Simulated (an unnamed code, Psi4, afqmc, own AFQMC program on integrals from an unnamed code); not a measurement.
# N2 at 20 levels of theory: results, times and hardware

N2 has 2 atoms, and is taken here as neutral and with spin multiplicity 1. A run at the CCSDT(Q)/cc-pVTZ level (60 basis functions) finished in 15 s in the unnamed code, on 1 thread of an Intel Xeon Platinum 8488C (Sapphire Rapids).

Neighbour distances: N–N 1.09 Å. The geometry need not be a minimum. Single points, run with the unnamed code.

| Method | Basis | Energy (hartree) | Correlation energy (hartree) | HOMO–LUMO gap (eV) | Wall time | Hardware | Notes |
| --- | --- | --- | --- | --- | --- | --- | --- |
| PBE | cc-pVTZ (60 functions) | −109.44642 | – | 8.45 | 0.24 s | 1 thread, Intel Xeon Platinum 8488C (Sapphire Rapids) |  |
| r²SCAN | cc-pVTZ (60 functions) | −109.50794 | – | – | 0.42 s | 1 thread, AMD EPYC 9R45 (Zen 5) |  |
| HF | cc-pVTZ (60 functions) | −108.98487 | – | – | 0.28 s | 1 thread, Intel Xeon Platinum 8488C (Sapphire Rapids) | unrestricted |
| B3LYP | cc-pVTZ (60 functions) | −109.56842 | – | – | 0.24 s | 1 thread, Intel Xeon Platinum 8488C (Sapphire Rapids) |  |
| PBE0 | cc-pVTZ (60 functions) | −109.44147 | – | 11.80 | 0.21 s | 1 thread, AMD EPYC 9R45 (Zen 5) |  |
| ωB97X-V | cc-pVTZ (60 functions) | −109.53441 | – | – | 0.63 s | 1 thread, Intel Xeon Platinum 8488C (Sapphire Rapids) |  |
| B2PLYP | cc-pVTZ (60 functions) | −109.49822 | – | – | 0.39 s | 1 thread, Intel Xeon Platinum 8488C (Sapphire Rapids) | 2 frozen orbitals |
| MP2 | cc-pVTZ (60 functions) | −109.38222 | −0.39735 | – | 0.18 s | 1 thread, Intel Xeon Platinum 8488C (Sapphire Rapids) | no frozen orbitals |
| RPA@PBE | cc-pVTZ (60 functions) | −109.52552 | −0.55678 | – | 0.36 s | 1 thread, Intel Xeon Platinum 8488C (Sapphire Rapids) | 2 frozen orbitals |
| SC-NEVPT2(2,2) | cc-pVTZ (60 functions) | −109.35274 | – | – | 0.51 s | 1 thread, Intel Xeon Platinum 8488C (Sapphire Rapids) | frozen core |
| CCSD(T) | cc-pVTZ (60 functions) | −109.37339 | −0.38851 | – | 0.33 s | 1 thread, AMD EPYC 9R45 (Zen 5) | 2 frozen orbitals |
| CCSD(T) | def2-QZVPP (114 functions) | −109.40434 | −0.41054 | – | 3.3 s | 1 thread, Arm Neoverse V2 | 2 frozen orbitals |
| BCCD(T) | cc-pVTZ (60 functions) | −109.37346 | −0.38858 | – | 0.60 s | 1 thread, Intel Xeon Platinum 8488C (Sapphire Rapids) | 2 frozen orbitals |
| CCSDT | def2-mTZVP (38 functions) | −109.31681 | −0.33804 | – | 1.4 s | 1 thread, Intel Xeon 6975P-C (Granite Rapids) | 2 frozen orbitals |
| CCSDT(Q) | cc-pVTZ (60 functions) | −109.37485 | −0.38998 | – | 15 s | 1 thread, Intel Xeon Platinum 8488C (Sapphire Rapids) | 2 frozen orbitals |
| CCSDTQ | 6-31G (18 functions) | −109.10090 | −0.23289 | – | 3.4 s | 1 thread, Intel Xeon Platinum 8488C (Sapphire Rapids) | 2 frozen orbitals |
| full CI | cc-pVDZ (28 functions) | −109.27575 | – | – | 30 s | 1 × NVIDIA H100 + 5 threads, AMD EPYC 7R13 (Zen 3) | 2 frozen orbitals |

No ratio to PBE/cc-pVTZ is drawn for the higher levels, because of different hardware or settings or a very short run. CCSDT(Q)/cc-pVTZ lies 1.46 millihartree below CCSD(T)/cc-pVTZ.

Neighbour distances at the start: N–N 1.10 Å. Geometry optimisations, computed with the unnamed code. Settings: cc-pV(T+d)Z (60 functions).

| Method | Energy (hartree) | Correlation energy (hartree) | Wall time | Hardware | Notes |
| --- | --- | --- | --- | --- | --- |
| PBE | −109.44694 | – | 0.65 s | 1 thread, AMD EPYC 9R45 (Zen 5) |  |
| r²SCAN | −109.50800 | – | 3.1 s | 4 threads, Intel Xeon Platinum 8259CL (Cascade Lake) |  |
| PBE0 | −109.44147 | – | 2.3 s | 4 threads, Intel Xeon Platinum 8259CL (Cascade Lake) |  |
| B2PLYP | −109.49849 | – | 5.4 s | 1 thread, Intel Xeon Platinum 8259CL (Cascade Lake) | 2 frozen orbitals |
| MP2 | −109.35776 | −0.37809 | 0.63 s | 4 threads, Intel Xeon Platinum 8488C (Sapphire Rapids) | 2 frozen orbitals |
| CCSD(T) | −109.37394 | −0.39175 | 1.5 s | 8 threads, Intel Xeon 6975P-C (Granite Rapids) | 2 frozen orbitals |

No ratio to PBE is drawn for the higher levels, since the runs differ in hardware. Some correlated runs don't start from the lowest Hartree–Fock determinant.

Neighbour distances: N–N 1.09 Å. Single points, computed with afqmc (an in-house AFQMC program). Settings: 10 correlated electrons; integrals made beforehand.

| Method | Basis | Energy (hartree) | Hardware | Notes |
| --- | --- | --- | --- | --- |
| AFQMC/HF | 6-31G (18 functions) | −109.10079 | 1 thread, Arm Neoverse V2 | phaseless, with the HF trial state; statistical error 2.30 millihartree |
| AFQMC/HF | cc-pVQZ (110 functions) | −109.40517 | 1 × NVIDIA H100 + 2 threads, AMD EPYC 7R13 (Zen 3) | phaseless, with the HF trial state; statistical error 1.37 millihartree |

Neighbour distances: N–N 1.09 Å. Single points, computed with Psi4 1.11. Settings: def2-TZVPPD (74 functions).

| Method | Energy (hartree) | Correlation energy (hartree) | HOMO–LUMO gap (eV) | Hardware | Notes |
| --- | --- | --- | --- | --- | --- |
| BLYP | −109.56143 | – | 8.48 | 1 thread, Intel Xeon Platinum 8375C (Ice Lake) | also forces |
| r²SCAN | −109.51249 | – | 9.21 | 1 thread, Intel Xeon Platinum 8375C (Ice Lake) | also forces |
| HF | −108.98988 | – | 20.24 | 1 thread, Intel Xeon Platinum 8375C (Ice Lake) | also forces |
| BHLYP | −109.51260 | – | 15.05 | 1 thread, Intel Xeon Platinum 8375C (Ice Lake) | also forces |
| B2PLYP | −109.50376 | – | – | 1 thread, Intel Xeon Platinum 8259CL (Cascade Lake) | 2 frozen orbitals; density fitting for correlation |
| MP2 | −109.36125 | −0.37138 | – | 1 thread, Intel Xeon Platinum 8375C (Ice Lake) | 2 frozen orbitals |
| MP3 | −109.35471 | −0.36483 | – | 1 thread, AMD EPYC 9R45 (Zen 5) | 2 frozen orbitals |
| CCSD(T) | −109.37862 | −0.38875 | – | 1 thread, Intel Xeon Platinum 8375C (Ice Lake) | 2 frozen orbitals |

MP2 gives 96 % of the correlation energy of CCSD(T).

The CCSDT(Q)/cc-pVTZ run was launched with `dft run in.yaml --threads 1 --pin off --events-out ev --progress --plain --max-ram 2393MiB`.

Times are wall-clock times, each measured once on a host shared with other jobs, which makes it rough. Other jobs may have used the GPU too. The unnamed code was a development build of December 2026, and later builds may differ in speed. Unless noted, its times include a search for a lower state from other starts. The results hold for the settings shown, and need not be converged.
